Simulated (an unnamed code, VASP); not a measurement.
# CsTiCl3: results and run times by method

The system is a crystal of composition CsTiCl3. A relaxation of the atoms at the r²SCAN level (10 atoms, 6×6×6 k mesh) finished in 2.2 min in the unnamed code, on 2 threads of an Arm Neoverse V1, building on an earlier run.

Starting cell: 10 atoms, space group P6_3/mmc, edges of 7.246, 7.246 and 6.040 Å, angles of 90°, 90° and 60°, 27.47 Å³ per atom. Relaxation of the atoms, computed with the unnamed code. Further output: DOS, populations and fields on a grid. Settings: plane waves to 500 eV with PAW; a 6×6×6 k mesh; no spin polarisation; started from an earlier run. r²SCAN took 2.2 min on 2 threads of an Arm Neoverse V1. Result: no gap.

Starting cell: 10 atoms, space group P6_3/mmc, edges of 7.401, 7.401 and 5.924 Å, angles of 90°, 90° and 120°, 28.10 Å³ per atom. Relaxation of cell and atoms, run with VASP 6.6.1. Further output: populations. Settings: plane waves to 500 eV with PAW (Cl, Cs_sv, Ti_sv); a 6×6×6 k mesh; spin-polarised; PBEsol. Result: relaxed volume 26.06 Å³/atom, no gap, net moment 2.33 μB.

The r²SCAN run was launched with `dft run input.yaml --threads 2 --pin off --max-ram 3584MiB --backend cpu --events-out ev --progress --plain --runs-dir out`.

Each time is the wall time of a single run on a shared host, where other jobs can slow it. The unnamed code was a development build of December 2026, and later builds may differ in speed. The results hold for the settings shown, and need not be converged.
